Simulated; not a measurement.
# Timings for CH2N2: PBE, CCSD(T) and more

CH2N2 has 5 atoms, and is taken here with a charge of +1 and with spin multiplicity 2. A run at the CCSD(T)/def2-TZVPP level (121 basis functions) took 10 s, on 4 threads of an Arm Neoverse N1. Every run below took under a minute.

Neighbour distances: C–N 1.15 to 1.34 Å, N–H 1.01 Å. Single points, run with an electronic-structure code. Settings: unrestricted. Hardware for each run: 4 threads of an Arm Neoverse N1.

| Method | Basis | Energy (hartree) | Correlation energy (hartree) | Wall time | Notes |
| --- | --- | --- | --- | --- | --- |
| PBE-D4 | def2-TZVPP (121 functions) | −148.28635 | – | 3.4 s |  |
| r²SCAN-D4 | def2-TZVPP (121 functions) | −148.37463 | – | 3.1 s |  |
| B3LYP-D4 | def2-TZVPP (121 functions) | −148.46003 | – | 1.5 s |  |
| PBE0-D4 | def2-TZVPP (121 functions) | −148.28258 | – | 1.4 s |  |
| ωB97M-V | def2-TZVPP (121 functions) | −148.40503 | – | 4.9 s |  |
| B2PLYP | def2-TZVPP (121 functions) | −148.33936 | – | 2.3 s | 3 frozen orbitals |
| MP2 | def2-QZVPP (231 functions) | −148.14188 | −0.51518 | 11 s | 3 frozen orbitals |
| CCSD(T) | def2-TZVPP (121 functions) | −148.15802 | −0.53731 | 10 s | 3 frozen orbitals |

No ratio to PBE-D4/def2-TZVPP is drawn for the higher levels, because of different settings or searches for a lower state. ⟨S²⟩ of the unrestricted determinant reaches 0.93, against 0.75 for a pure spin state.

The CCSD(T)/def2-TZVPP run was launched with `dft run in.yaml --threads 4 --pin off --events-out ev --progress --plain --max-ram 10444MiB`.

Each time is the wall time of a single run on a shared host, where other jobs can slow it. The program was a development build of December 2026, and later builds may differ in speed. Unless noted, its times include a search for a lower state from other starts. Results belong to these settings; their convergence is not shown here.
